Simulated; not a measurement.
# How long does CCSD(T) take for SiN2H9OF?

SiN2H9OF has 14 atoms, and is taken here as neutral and with spin multiplicity 1. A run at the CCSD(T)/def2-TZVPP level (292 basis functions) took 5.2 min, on 8 threads of an Intel Xeon at 2.5 GHz. Every run below took under ten minutes.

Neighbour distances include: Si–N 1.69 to 1.77 Å, Si–H 1.49 Å, F–H 0.99 Å, O–H 0.96 to 0.97 Å. No bond of normal length joins SiN2H6, H2O and HF, which come within 1.56 Å. The geometry need not be a minimum. Single points, computed with an electronic-structure code. Each one ran with 8 threads of an Intel Xeon at 2.5 GHz.

| Method | Basis | Energy (hartree) | Correlation energy (hartree) | HOMO–LUMO gap (eV) | Wall time | Notes |
| --- | --- | --- | --- | --- | --- | --- |
| LDA | def2-TZVPP (292 functions) | −576.42121 | – | – | 8.0 s |  |
| PBE-D4 | def2-TZVPP (292 functions) | −579.24987 | – | – | 11 s |  |
| B97M-V | def2-TZVPP (292 functions) | −579.55147 | – | – | 16 s |  |
| r²SCAN-D4 | def2-TZVPP (292 functions) | −579.54373 | – | – | 11 s |  |
| HF | STO-3G (38 functions) | −570.15760 | – | – | 1.4 s |  |
| B3LYP-D4 | def2-TZVPP (292 functions) | −579.75902 | – | – | 8.6 s |  |
| PBE0-D4 | def2-TZVPP (292 functions) | −579.28738 | – | 7.99 | 13 s |  |
| ωB97M-V | def2-TZVPP (292 functions) | −579.58056 | – | – | 18 s |  |
| B2PLYP | def2-TZVPP (292 functions) | −579.39982 | – | – | 21 s | 9 frozen orbitals |
| MP2 | def2-QZVPP (568 functions) | −578.81733 | −1.19842 | – | 74 s | 9 frozen orbitals |
| RPA@PBE | def2-TZVPP (292 functions) | −579.30003 | −1.76510 | – | 18 s | 9 frozen orbitals |
| CCSD(T) | def2-TZVPP (292 functions) | −578.77935 | −1.18376 | – | 5.2 min | 9 frozen orbitals |

No ratio to PBE-D4/def2-TZVPP is drawn for the higher levels, because of different settings or possibly different loads on the hosts.

The CCSD(T)/def2-TZVPP run was launched with `dft run in.yaml --threads 8 --pin off --events-out ev --progress --plain --max-ram 19148MiB`.

Each time is the wall time of a single run on a host shared with other jobs, which makes it rough. The times of the program are those of a development build of December 2026. Unless noted, its times include a search for a lower state from other starts. The results hold for the settings shown, and need not be converged.
